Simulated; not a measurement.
# Timings for Mg3CdSe4: PBE and r²SCAN

The system is a crystal of composition Mg3CdSe4. A run at the r²SCAN level (8 atoms, 6×6×6 k mesh) finished in 22 s, on 1 thread of an Intel Xeon Platinum 8559C (Emerald Rapids). Every run below took under a minute.

Cell: 8 atoms, space group P-43m, edges of 6.043 Å, angles of 90°, 27.59 Å³ per atom. Single points with forces and stress, run with an electronic-structure code. Settings: no spin polarisation. Hardware for each run: 1 thread of an Intel Xeon Platinum 8559C (Emerald Rapids).
- PBE (plane waves to 420 eV with PAW; 2×2×2 mesh): 2.2 s; gap 1.93 eV, pressure 0.1 GPa, largest force 0.006 eV/Å
- r²SCAN (plane waves to 500 eV with PAW; 6×6×6 mesh): 22 s; gap 2.52 eV, pressure −1.2 GPa, largest force 0.028 eV/Å

No ratio is drawn from the two times, since the runs differ in settings.

The r²SCAN run was launched with `dft run input.yaml --threads 1 --pin off --max-ram 2560MiB --backend cpu --events-out ev --progress --plain --runs-dir out`.

Times are wall-clock times, each measured once on a host shared with other jobs, which makes it rough. The program was a development build of December 2026, and later builds may differ in speed. Gaps are read on the k mesh, which can miss the band edges. Results belong to these settings; their convergence is not shown here.
